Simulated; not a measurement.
# How long does HSE06 take for LuBiTe3?

The system is a crystal of composition LuBiTe3. A run at the HSE06 level (5 atoms, 4×4×4 k mesh) finished in 3.3 min, on 4 threads of an Arm Neoverse V2. Every run below took under five minutes.

Cell: 5 atoms, space group R3m, edges of 10.695 Å, angles of 23.3°, 33.58 Å³ per atom. Single points with forces and stress, computed with an electronic-structure code. Settings: no spin polarisation. Hardware for each run: 4 threads of an Arm Neoverse V2.

| Method | Basis | k mesh | Gap (eV) | Pressure (GPa) | Largest force (eV/Å) | Wall time | Notes |
| --- | --- | --- | --- | --- | --- | --- | --- |
| PBE | PAW, 420 eV | 6×6×6 | 1.06 | 1.5 | 0.159 | 13 s | also fields on a grid |
| r²SCAN | PAW, 500 eV | 8×8×8 | 1.28 | 0.9 | 0.019 | 36 s | also bands on a path |
| HSE06 | PAW, 420 eV | 4×4×4 | 1.42 | 0.6 | 0.244 | 3.3 min | also bands on a path |
| PBE0 | PAW, 420 eV | 4×4×4 | 1.98 | 0.6 | 0.258 | 3.3 min | also bands on a path |

No ratio to PBE is drawn for r²SCAN, HSE06 or PBE0, since the runs differ in settings.

Starting cell: 5 atoms, space group R3m, edges of 10.506 Å, angles of 23.5°, 32.50 Å³ per atom. Relaxations of cell and atoms, run with an electronic-structure code. Settings: a 6×6×6 k mesh; no spin polarisation. Hardware for each run: 4 threads of an Arm Neoverse V2.

| Method | Basis | Relaxed volume (Å³/atom) | Gap (eV) | Wall time |
| --- | --- | --- | --- | --- |
| PBE-D4 | PAW, 420 eV | 32.61 | 0.87 | 30 s |
| r²SCAN+rVV10 | PAW, 500 eV | 33.58 | 1.26 | 2.4 min |

No cost ratio is given, since the runs differ in settings.

The HSE06 run was launched with `dft run input.yaml --threads 4 --pin off --max-ram 5529MiB --backend cpu --events-out ev --progress --plain --runs-dir out`.

Each time is the wall time of a single run on a shared host, where other jobs can slow it. The program was a development build of December 2026, and later builds may differ in speed. Gaps are read on the k mesh, which can miss the band edges. The results hold for the settings shown, and need not be converged.
